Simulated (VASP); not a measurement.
# What PBEsol and r²SCAN cost for Zn3In

The system is a crystal of composition Zn3In. A relaxation of cell and atoms at the r²SCAN level (4 atoms, 8×8×8 k mesh) finished in 35 min in VASP, with 1 MPI rank on an Intel Xeon.

Starting cell: 4 atoms, space group I4/mmm, edges of 5.067 Å, angles of 130.8°, 130.8° and 72.2°, 18.23 Å³ per atom. Relaxations of cell and atoms, computed with VASP 6.6.1. Settings: no spin polarisation.

| Method | Basis | k mesh | Relaxed volume (Å³/atom) | Gap (eV) | Wall time | Hardware |
| --- | --- | --- | --- | --- | --- | --- |
| PBEsol | PAW (In_d, Zn), 500 eV | 14×14×14 | 16.92 | none | 51 min | 1 MPI rank, Intel Xeon (Emerald Rapids) |
| r²SCAN | PAW (In_d, Zn), 600 eV | 8×8×8 | 17.18 | none | 35 min | 1 MPI rank, Intel Xeon |

No cost ratio is given, since the runs differ in hardware and settings. The time of r²SCAN includes a first step with PBE, which took 1.9 min.

Each step of the r²SCAN run was launched with `mpirun -np 1 vasp_std > vasp.out`.

Each time is the wall time of a single run on a shared host, where other jobs can slow it. Results belong to these settings; their convergence is not shown here.
